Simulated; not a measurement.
# The cost of calculations on YAl47O72

The system is a supercell of composition YAl47O72 with a charge of −1 per cell. A run at the HSE06 level (120 atoms, 1×1×1 shifted k mesh) finished in 43 s, on one NVIDIA GB200 GPU and 8 threads of an Arm Neoverse V2.

Cell: 120 atoms, edges of 9.548, 9.548 and 13.014 Å, angles of 90°, 90° and 120°, 8.56 Å³ per atom. Single point with forces, populations and analysis of states, computed with an electronic-structure code. Settings: plane waves to 420 eV with PAW; a 1×1×1 shifted k mesh; spin-polarised; symmetry off. HSE06 took 43 s on one NVIDIA GB200 GPU and 8 threads of an Arm Neoverse V2. Result: gap 1.81 eV, largest force 0.309 eV/Å, net moment 1.00 μB.

Starting cell: 120 atoms, edges of 9.548, 9.548 and 13.014 Å, angles of 90°, 90° and 120°, 8.56 Å³ per atom. Its atoms' positions may differ from those above. Relaxation of the atoms, run with an electronic-structure code. Further output: populations. Settings: plane waves to 420 eV with PAW; a 1×1×1 shifted k mesh; spin-polarised; symmetry off. PBEsol took 13 s on one NVIDIA GB200 GPU and 8 threads of an Arm Neoverse V2. Result: gap 0.67 eV, net moment 1.00 μB.

The HSE06 run was launched with `dft run in.yaml --threads 8 --pin off --max-ram 118750MiB --runs-dir r --events-out ev --progress --plain --backend cuda --devices 0, --max-vram 170GiB`.

Times are wall-clock times, each measured once on a host shared with other jobs, which makes it rough. Other jobs may have used the GPU too. The program was a development build of December 2026, and later builds may differ in speed. With spin, its times can include a search for a lower state. Gaps lie between the cell's highest filled and lowest empty level on the k mesh. The 1×1×1 mesh is coarse, and a denser one would cost more. Some runs may not have reached the lowest state. Results belong to these settings; their convergence is not shown here.
